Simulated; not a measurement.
# How long does CCSD(T) take for C2H6FNOSi?

C2H6FNOSi (SMILES NC(O)=C(F)[SiH3]) has 12 atoms, and is taken here as neutral and with spin multiplicity 1. A run at the CCSD(T)/def2-TZVPP level (281 basis functions) took 5.5 min, on 4 threads of an Arm Neoverse V2.

Neighbour distances include: Si–C 1.84 Å, C–F 1.39 Å, C–O 1.34 Å, C–N 1.37 Å. Single points, run with an electronic-structure code. Each one ran with 4 threads of an Arm Neoverse V2.

| Method | Basis | Energy (hartree) | Correlation energy (hartree) | HOMO–LUMO gap (eV) | Dipole (D) | Wall time | Notes |
| --- | --- | --- | --- | --- | --- | --- | --- |
| LDA | def2-TZVPP (281 functions) | −595.74860 | – | 4.32 | – | 1.6 s |  |
| BLYP-D4 | def2-TZVPP (281 functions) | −599.19456 | – | 4.35 | – | 2.6 s |  |
| B97M-V | def2-TZVPP (281 functions) | −599.10802 | – | 4.93 | – | 11 s |  |
| r²SCAN-D4 | def2-TZVPP (281 functions) | −599.07076 | – | 4.91 | 1.93 | 6.0 s | also forces |
| HSE06-D4 | def2-TZVPP (281 functions) | −598.78003 | – | 5.73 | – | 3.9 s |  |
| PBE0-D4 | def2-TZVPP (281 functions) | −598.80169 | – | 6.50 | – | 4.0 s |  |
| ωB97X-V | def2-TZVPP (281 functions) | −599.10282 | – | 10.78 | – | 9.0 s |  |
| B2PLYP | def2-TZVPP (281 functions) | −598.91125 | – | – | – | 7.0 s | 10 frozen orbitals |
| MP2 | def2-QZVPP (535 functions) | −598.27339 | −1.22568 | – | – | 29 s | 10 frozen orbitals |
| RPA@PBE | def2-TZVPP (281 functions) | −598.76329 | −1.81601 | – | – | 8.0 s | 10 frozen orbitals |
| CCSD(T) | def2-TZVPP (281 functions) | −598.24374 | −1.21910 | – | – | 5.5 min | 10 frozen orbitals |

With matching settings and hardware, B2PLYP/def2-TZVPP took about 4.5 times as long as LDA/def2-TZVPP, RPA@PBE/def2-TZVPP about 5.1 times and CCSD(T)/def2-TZVPP about 210 times. No ratio to LDA/def2-TZVPP is drawn for r²SCAN-D4/def2-TZVPP or MP2/def2-QZVPP, since the runs differ in settings.

The CCSD(T)/def2-TZVPP run was launched with `dft run in.yaml --threads 4 --pin off --events-out ev --progress --plain --max-ram 10444MiB`.

Each time is the wall time of a single run on a shared host, where other jobs can slow it. The program was a development build of December 2026, and later builds may differ in speed. Unless noted, its times include a search for a lower state from other starts. Results belong to these settings; their convergence is not shown here.
